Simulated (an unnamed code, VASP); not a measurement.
# AuSnBr3 at 2 levels of theory: results, times and hardware

The system is a crystal of composition AuSnBr3. A relaxation of cell and atoms at the r²SCAN+rVV10 level (10 atoms, 4×4×4 k mesh) needed 89 s in the unnamed code, on 4 threads of an Arm Neoverse V2.

Starting cell: 10 atoms, space group I4/mcm, edges of 7.371 Å, angles of 118.8°, 118.8° and 92.1°, 28.81 Å³ per atom. Relaxation of cell and atoms, computed with the unnamed code. Settings: plane waves to 500 eV with PAW; a 4×4×4 k mesh; no spin polarisation. r²SCAN+rVV10 took 89 s on 4 threads of an Arm Neoverse V2. Result: relaxed volume 30.56 Å³/atom, no gap.

The cell is the same as at the start above. Single point with forces and stress, computed with VASP 6.6.1. Settings: plane waves to 500 eV with PAW (Au, Br, Sn_d); a 4×4×4 k mesh; no spin polarisation. PBEsol result: no gap, pressure 0.0 GPa.

The r²SCAN+rVV10 run was launched with `dft run input.yaml --threads 4 --pin off --max-ram 4608MiB --backend cpu --events-out ev --progress --plain --runs-dir out`.

Times are wall-clock times, each measured once on a shared host, where other jobs can slow it. The times of the unnamed code are those of a development build of December 2026. The results hold for the settings shown, and need not be converged.
